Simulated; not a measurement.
C7H9N at 8 levels of theory: results, times and hardware

C7H9N has 17 atoms, and is taken here with a charge of +1 and with spin multiplicity 2. A run at the CCSD(T)/def2-TZVPP level (374 basis functions) finished in 3.9 min, on one NVIDIA H100 GPU and 2 threads of an AMD EPYC 7R13 (Zen 3).

Neighbour distances: C–N 1.38 to 1.44 Å, C–C 1.38 to 1.40 Å, N–H 1.01 Å, C–H 1.08 to 1.10 Å. Single points, run with an electronic-structure code. Settings: unrestricted. Hardware for each run: one NVIDIA H100 GPU and 2 threads of an AMD EPYC 7R13 (Zen 3).

Method     Basis                       Energy (hartree)  Correlation energy (hartree)  Wall time  Notes
PBE-D4     def2-TZVPP (374 functions)  −326.34880        –                             9.5 s
r²SCAN-D4  def2-TZVPP (374 functions)  −326.57332        –                             9.0 s
B3LYP-D4   def2-TZVPP (374 functions)  −326.79148        –                             12 s
PBE0-D4    def2-TZVPP (374 functions)  −326.37836        –                             11 s
ωB97M-V    def2-TZVPP (374 functions)  −326.61235        –                             32 s
B2PLYP     def2-TZVPP (374 functions)  −326.46579        –                             24 s       8 frozen orbitals
MP2        def2-QZVPP (726 functions)  −325.99540        −1.33035                      8.5 s      8 frozen orbitals
CCSD(T)    def2-TZVPP (374 functions)  −326.03734        −1.38618                      3.9 min    8 frozen orbitals

No ratio to PBE-D4/def2-TZVPP is drawn for the higher levels, because of different settings or searches for a lower state. ⟨S²⟩ of the unrestricted determinant reaches 1.21, against 0.75 for a pure spin state.

The CCSD(T)/def2-TZVPP run was launched with:
    dft run in.yaml --threads 2 --pin off --events-out ev --progress --plain --max-ram 32768MiB --backend cuda --devices 0, --max-vram 18GiB

Each time is the wall time of a single run on a shared host, where other jobs can slow it. Other jobs may have used the GPU too. The program was a development build of December 2026, and later builds may differ in speed. Unless noted, its times include a search for a lower state from other starts. Results belong to these settings; their convergence is not shown here.
